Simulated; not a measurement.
C2H6Cl2Hf at 3 levels of theory: results, times and hardware

C2H6Cl2Hf (SMILES [CH3][Hf]([CH3])([Cl])[Cl]) has 11 atoms, and is taken here as neutral and with spin multiplicity 3, which need not be its ground state. A run at the CCSD(T)/def2-SVP level (126 basis functions) needed 1.7 min, on 2 threads of an Intel Xeon Platinum 8259CL (Cascade Lake).

Neighbour distances: Hf–Cl 2.38 Å, Hf–C 2.19 to 2.77 Å, C–H 1.09 to 1.11 Å. Single points, run with an electronic-structure code. Settings: unrestricted; core potential. Hardware for each run: 2 threads of an Intel Xeon Platinum 8259CL (Cascade Lake).

Method   Basis                       Energy (hartree)  Correlation energy (hartree)  Wall time  Notes
MP2      def2-TZVPP (286 functions)  −1046.87914       −1.01709                      41 s       12 frozen orbitals
CCSD(T)  def2-SVP (126 functions)    −1046.26593       −0.82189                      1.7 min    12 frozen orbitals

No cost ratio is given, since the runs differ in settings.

Another geometry was used too. Neighbour distances: Hf–Cl 2.34 Å, Hf–C 2.19 Å, C–H 1.10 Å. Single point with forces, computed with an electronic-structure code. Settings: def2-TZVPP (286 functions); unrestricted; core potential. CAM-B3LYP-D3(BJ) took 37 s on 4 threads of an AMD EPYC 9R45 (Zen 5). Result: energy −1048.24542 hartree, dipole 4.04 D.

The CCSD(T)/def2-SVP run was launched with:
    dft run input.yaml --threads 2 --pin off --max-ram 6090MiB --events-out events.jsonl --progress --plain --runs-dir runs

Times are wall-clock times, each measured once on a host shared with other jobs, which makes it rough. The times of the program are those of a development build of December 2026. Unless noted, its times include a search for a lower state from other starts. Results belong to these settings; their convergence is not shown here.
